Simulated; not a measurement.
# Timings for KTe: PBE, PBE0 and more

The system is a crystal of composition KTe. A run at the PBE0 level (8 atoms, 6×6×2 k mesh) needed 5.4 min, on 2 threads of an Arm Neoverse V1.

Starting cell: 8 atoms, space group P6_3/mmc, edges of 5.689, 5.689 and 12.415 Å, angles of 90°, 90° and 120°, 43.50 Å³ per atom. Relaxations of cell and atoms, computed with an electronic-structure code. Settings: a 6×6×2 k mesh; no spin polarisation. Each run used 2 threads of an Intel Xeon Platinum 8259CL (Cascade Lake).
- LDA (plane waves to 420 eV with PAW): 52 s; relaxed volume 37.38 Å³/atom, gap 0.54 eV
- PBE (plane waves to 420 eV with PAW): 35 s; relaxed volume 43.14 Å³/atom, gap 0.69 eV
- r²SCAN (plane waves to 500 eV with PAW): 70 s; relaxed volume 42.13 Å³/atom, gap 0.98 eV

No ratio to PBE is drawn for r²SCAN, since the runs differ in settings.

Another cell: 8 atoms, space group P6_3/mmc, edges of 5.609, 5.609 and 12.362 Å, angles of 90°, 90° and 120°, 42.10 Å³ per atom. Single point with forces, stress, DOS, Bader charges, populations and fields on a grid, run with an electronic-structure code. Settings: plane waves to 420 eV with PAW (an earlier set); a 6×6×2 k mesh; no spin polarisation. PBE0 took 5.4 min on 2 threads of an Arm Neoverse V1. Result: gap 2.13 eV, pressure 0.0 GPa, largest force 0.181 eV/Å.

The PBE0 run was launched with `dft run input.yaml --threads 2 --pin off --max-ram 5632MiB --backend cpu --events-out ev --progress --plain --runs-dir out`.

Each time is the wall time of a single run on a shared host, where other jobs can slow it. The program was a development build of December 2026, and later builds may differ in speed. Gaps are read on the k mesh, which can miss the band edges. Results belong to these settings; their convergence is not shown here.
